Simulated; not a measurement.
# The cost of calculations on Si47HO96

The system is a supercell of composition Si47HO96. A run at the HSE06 level (144 atoms, 1×1×1 k mesh) needed 12 min, on 8 threads of an Intel Xeon 6975P-C (Granite Rapids), building on an earlier run.

Cell: 144 atoms, edges of 11.362, 14.372 and 14.189 Å, angles of 90°, 90° and 108.4°, 15.27 Å³ per atom. Single points with forces, computed with an electronic-structure code. Settings: a 1×1×1 k mesh; spin-polarised; total moment held. Each run used 8 threads of an Intel Xeon 6975P-C (Granite Rapids).
- PBE (plane waves to 420 eV with PAW (an earlier set); started from an earlier run): 11 s; gap 0.38 eV, largest force 0.019 eV/Å, net moment 3.00 μB
- r²SCAN (plane waves to 500 eV with PAW (an earlier set)): 61 s; gap 0.94 eV, largest force 1.151 eV/Å, net moment 3.00 μB
- HSE06 (plane waves to 420 eV with PAW (an earlier set); started from an earlier run; also populations, field gradients and analysis of states): 12 min; gap 2.37 eV, largest force 1.797 eV/Å, net moment 3.00 μB

No ratio to PBE is drawn for r²SCAN or HSE06, since the runs differ in settings. From PBE to HSE06 the gap goes from 0.38 to 2.37 eV.

The HSE06 run was launched with `dft run input.yaml --threads 8 --pin off --max-ram 19783MiB --backend cpu --events-out ev --progress --plain --runs-dir out`.

Times are wall-clock times, each measured once on a shared host, where other jobs can slow it. The times of the program are those of a development build of December 2026. With spin, its times can include a search for a lower state. Gaps lie between the cell's highest filled and lowest empty level on the k mesh. Results belong to these settings; their convergence is not shown here.
